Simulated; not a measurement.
# How long does CCSD(T) take for CH4Al2FGa?

CH4Al2FGa has 9 atoms, and is taken here as neutral and with spin multiplicity 1. A run at the CCSD(T)/def2-TZVPP level (250 basis functions) finished in 6.6 min, on 2 threads of an Intel Xeon Platinum 8488C (Sapphire Rapids). Every run below took under ten minutes.

Neighbour distances include: Ga–Al 2.46 to 2.71 Å, Ga–F 1.76 Å, Al–Al 2.48 Å, Al–C 1.96 Å. Single points, run with an electronic-structure code. Settings: def2-TZVPP (250 functions). Each one ran with 2 threads of an Intel Xeon Platinum 8488C (Sapphire Rapids).

| Method | Energy (hartree) | Correlation energy (hartree) | HOMO–LUMO gap (eV) | Dipole (D) | Wall time | Notes |
| --- | --- | --- | --- | --- | --- | --- |
| BLYP-D4 | −2550.25289 | – | 2.16 | – | 2.7 s |  |
| revPBE-D4 | −2549.91992 | – | 2.17 | – | 2.9 s |  |
| B97M-V | −2549.66974 | – | 2.40 | – | 11 s |  |
| r²SCAN-D4 | −2550.05873 | – | 2.38 | 2.67 | 6.5 s | also forces |
| HSE06-D4 | −2549.54883 | – | 2.85 | – | 6.0 s |  |
| PBE0-D4 | −2549.56760 | – | 3.58 | – | 5.0 s |  |
| r²SCANh-D4 | −2550.03487 | – | 2.91 | – | 12 s |  |
| PBE-QIDH | −2549.01978 | – | – | – | 10 s | 21 frozen orbitals |
| RPA@PBE | −2548.04038 | −1.31227 | – | – | 11 s | 21 frozen orbitals |
| CCSD(T) | −2547.68001 | −0.87356 | – | – | 6.6 min | 21 frozen orbitals |

At the same numerical settings on the same kind of machine, PBE-QIDH took about 3.7 times as long as BLYP-D4, RPA@PBE about 4.1 times and CCSD(T) about 150 times. No ratio to BLYP-D4 is drawn for r²SCAN-D4, since the runs differ in settings.

The CCSD(T) run was launched with `dft run in.yaml --threads 2 --pin off --events-out ev --progress --plain --max-ram 4352MiB`.

Times are wall-clock times, each measured once on a host shared with other jobs, which makes it rough. The program was a development build of December 2026, and later builds may differ in speed. Unless noted, its times include a search for a lower state from other starts. Results belong to these settings; their convergence is not shown here.
